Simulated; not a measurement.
# Au4Si: results and run times by method

Au4Si has 5 atoms, and is taken here as neutral and with spin multiplicity 1. A run at the CCSD(T)/def2-SVP level (146 basis functions) took 2.9 min, on 4 threads of an Intel Xeon Platinum 8259CL (Cascade Lake), building on an earlier run. Every run below took under five minutes.

Neighbour distances: Au–Au 2.78 Å, Au–Si 2.45 Å. Single points, run with an electronic-structure code. Settings: no search from other starts; core potential; started from an earlier run. Hardware for each run: 4 threads of an Intel Xeon Platinum 8259CL (Cascade Lake).
- PBE-D4 (def2-TZVP, 197 functions; also forces): 5.5 s; energy −832.63856 hartree, HOMO–LUMO gap 2.11 eV, dipole 0.66 D
- r²SCAN-D4 (def2-TZVP, 197 functions): 8.5 s; energy −832.80668 hartree, HOMO–LUMO gap 2.31 eV
- B3LYP-D4 (def2-TZVP, 197 functions): 8.0 s; energy −832.81010 hartree, HOMO–LUMO gap 3.27 eV
- PBE0-D4 (def2-TZVP, 197 functions): 9.5 s; energy −832.45212 hartree, HOMO–LUMO gap 3.65 eV
- r²SCAN0-D4 (def2-TZVP, 197 functions): 12 s; energy −832.54170 hartree, HOMO–LUMO gap 3.78 eV
- CCSD(T) (def2-SVP, 146 functions; 5 frozen orbitals): 2.9 min; energy −829.57461 hartree, correlation energy −1.54383 hartree

No ratio to PBE-D4/def2-TZVP is drawn for the higher levels, since the runs differ in settings.

The CCSD(T)/def2-SVP run was launched with `dft run in.yaml --threads 4 --pin off --events-out ev --progress --plain --max-ram 8704MiB`.

Times are wall-clock times, each measured once on a host shared with other jobs, which makes it rough. The times of the program are those of a development build of December 2026. The results hold for the settings shown, and need not be converged.
